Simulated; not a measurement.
# The cost of calculations on CH5FOSSi

CH5FOSSi (SMILES O[SiH2]C(F)S) has 10 atoms, and is taken here as neutral and with spin multiplicity 1. A run at the CCSD(T)/def2-TZVPP level (247 basis functions) took 35 s, on 4 threads of an Intel Xeon 6975P-C (Granite Rapids). Every run below took under a minute.

Neighbour distances include: Si–O 1.65 Å, C–S 1.79 Å, Si–C 1.90 Å, C–F 1.40 Å. Single points, computed with an electronic-structure code. Each one ran with 4 threads of an Intel Xeon 6975P-C (Granite Rapids).

| Method | Basis | Energy (hartree) | Correlation energy (hartree) | HOMO–LUMO gap (eV) | Dipole (D) | Wall time | Notes |
| --- | --- | --- | --- | --- | --- | --- | --- |
| LDA | def2-TZVPP (247 functions) | −899.93791 | – | 5.06 | – | 0.70 s |  |
| BLYP-D4 | def2-TZVPP (247 functions) | −903.99008 | – | 5.09 | – | 1.1 s |  |
| B97M-V | def2-TZVPP (247 functions) | −903.78348 | – | 5.76 | – | 3.7 s |  |
| r²SCAN-D4 | def2-TZVPP (247 functions) | −903.86702 | – | 5.90 | 1.35 | 2.2 s | also forces |
| HSE06-D4 | def2-TZVPP (247 functions) | −903.51690 | – | 6.53 | – | 1.9 s |  |
| PBE0-D4 | def2-TZVPP (247 functions) | −903.54104 | – | 7.30 | – | 1.7 s |  |
| r²SCANh-D4 | def2-TZVPP (247 functions) | −903.85145 | – | 6.65 | – | 2.6 s |  |
| B2PLYP | def2-TZVPP (247 functions) | −903.63441 | – | – | – | 3.0 s | 13 frozen orbitals |
| MP2 | def2-QZVPP (461 functions) | −902.77005 | −1.04088 | – | – | 12 s | 13 frozen orbitals |
| RPA@PBE | def2-TZVPP (247 functions) | −903.18376 | −1.55432 | – | – | 2.8 s | 13 frozen orbitals |
| CCSD(T) | def2-TZVPP (247 functions) | −902.73815 | −1.03946 | – | – | 35 s | 13 frozen orbitals |

With matching settings and hardware, B2PLYP/def2-TZVPP took about 2.6 times as long as BLYP-D4/def2-TZVPP, RPA@PBE/def2-TZVPP about 2.4 times and CCSD(T)/def2-TZVPP about 30 times. No ratio to BLYP-D4/def2-TZVPP is drawn for r²SCAN-D4/def2-TZVPP or MP2/def2-QZVPP, since the runs differ in settings.

Neighbour distances at the start include: Si–O 1.69 Å, C–S 1.82 Å, Si–C 1.91 Å, C–F 1.41 Å. Geometry optimisations, run with an electronic-structure code.

| Method | Basis | Energy (hartree) | Dipole (D) | Wall time | Hardware |
| --- | --- | --- | --- | --- | --- |
| r²SCAN-D4 | def2-SVP (103 functions) | −903.35222 | 1.38 | 47 s | 1 thread, Intel Xeon Platinum 8488C (Sapphire Rapids) |
| PBE0-D4 | def2-TZVP (197 functions) | −903.53807 | 1.34 | 16 s | 4 threads, Intel Xeon 6975P-C (Granite Rapids) |

No ratio is drawn from the two times, since the runs differ in hardware and settings.

The CCSD(T)/def2-TZVPP run was launched with `dft run in.yaml --threads 4 --pin off --events-out ev --progress --plain --max-ram 10444MiB`.

Each time is the wall time of a single run on a host shared with other jobs, which makes it rough. The times of the program are those of a development build of December 2026. Unless noted, its times include a search for a lower state from other starts. The results hold for the settings shown, and need not be converged.
